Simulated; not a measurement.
# Timings for CH5AlBF: r²SCAN, PBE0 and more

CH5AlBF has 9 atoms, and is taken here as neutral and with spin multiplicity 1. A geometry optimisation at the PBE0-D4/def2-TZVP level (160 basis functions) took 63 s, on 2 threads of an Arm Neoverse V2. Every run below took under five minutes.

Neighbour distances include: Al–F 1.66 Å, Al–C 2.36 Å, B–C 1.39 Å, Al–H 1.54 to 1.55 Å. Single points, computed with an electronic-structure code. Hardware for each run: 2 threads of an Arm Neoverse V2.
- r²SCAN-D4 (def2-SVP, 85 functions; no search from other starts): 1.1 s; energy −407.90451 hartree
- HF (STO-3G, 29 functions): 0.10 s; energy −401.65689 hartree

No cost ratio is given, since the runs differ in settings.

Neighbour distances at the start include: Al–F 1.71 Å, Al–C 2.31 Å, B–C 1.41 Å, Al–H 1.60 to 1.62 Å. Geometry optimisation, computed with an electronic-structure code. Settings: def2-TZVP (160 functions). PBE0-D4 took 63 s on 2 threads of an Arm Neoverse V2. Result: energy −408.07617 hartree, dipole 1.90 D.

The PBE0-D4/def2-TZVP run was launched with `dft run in.yaml --threads 2 --pin off --events-out ev --progress --plain --max-ram 4352MiB`.

Each time is the wall time of a single run on a shared host, where other jobs can slow it. The times of the program are those of a development build of December 2026. Unless noted, its times include a search for a lower state from other starts. Results belong to these settings; their convergence is not shown here.
